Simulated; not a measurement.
# The cost of calculations on CrN2H4O2

CrN2H4O2 has 9 atoms, and is taken here as neutral and with spin multiplicity 1. A run at the RPA@PBE/def2-TZVP level (193 basis functions) finished in 3.3 s, on 4 threads of an AMD EPYC 7B13 (Zen 3), building on an earlier run. Every run below took under five minutes.

Neighbour distances: Cr–O 1.77 Å, Cr–N 1.60 Å, O–H 0.97 Å, N–H 1.02 Å. Single points, computed with an electronic-structure code. Hardware for each run: 4 threads of an AMD EPYC 7B13 (Zen 3).

| Method | Basis | Energy (hartree) | Correlation energy (hartree) | HOMO–LUMO gap (eV) | Wall time | Notes |
| --- | --- | --- | --- | --- | --- | --- |
| LDA | def2-TZVP (193 functions) | −1302.83236 | – | 3.17 | 0.95 s | no search from other starts; started from an earlier run |
| PBE-D4 | def2-TZVP (193 functions) | −1306.52280 | – | 3.18 | 1.5 s | no search from other starts; started from an earlier run |
| r²SCAN-D4 | def2-TZVP (193 functions) | −1306.84535 | – | 3.45 | 2.6 s | no search from other starts; started from an earlier run |
| HSE06-D4 | def2-TZVP (193 functions) | −1306.42129 | – | 4.58 | 2.5 s | no search from other starts; started from an earlier run |
| PBE0-D4 | def2-TZVP (193 functions) | −1306.44060 | – | 5.37 | 2.2 s | no search from other starts; started from an earlier run |
| ωB97M-V | def2-TZVP (193 functions) | −1306.76742 | – | 9.81 | 6.5 s | no search from other starts; started from an earlier run |
| PBE-QIDH | 6-31G* (98 functions) | −1305.95366 | – | – | 4.9 s | 9 frozen orbitals; also forces |
| RPA@PBE | def2-TZVP (193 functions) | −1306.26809 | −2.29472 | – | 3.3 s | 9 frozen orbitals; no search from other starts; started from an earlier run |

No ratio to PBE-D4/def2-TZVP is drawn for the higher levels, because of different settings or a start from an earlier run.

Neighbour distances at the start: Cr–O 1.72 Å, Cr–N 1.64 Å, O–H 0.96 Å, N–H 1.01 Å. Geometry optimisations, run with an electronic-structure code. Settings: def2-SVP (107 functions); no search from other starts.

| Method | Energy (hartree) | HOMO–LUMO gap (eV) | Dipole (D) | Wall time | Hardware |
| --- | --- | --- | --- | --- | --- |
| r²SCAN-D4 | −1306.37353 | 3.39 | 2.18 | 30 s | 4 threads, AMD EPYC 7B13 (Zen 3) |
| B3LYP-D4 | −1306.51286 | 4.87 | 2.40 | 64 s | 2 threads, Arm Neoverse V1 |

No ratio is drawn from the two times, since the runs differ in hardware.

The RPA@PBE/def2-TZVP run was launched with `dft run in.yaml --threads 4 --pin off --events-out ev --progress --plain --max-ram 3916MiB`.

Times are wall-clock times, each measured once on a shared host, where other jobs can slow it. The times of the program are those of a development build of December 2026. Unless noted, its times include a search for a lower state from other starts. Results belong to these settings; their convergence is not shown here.
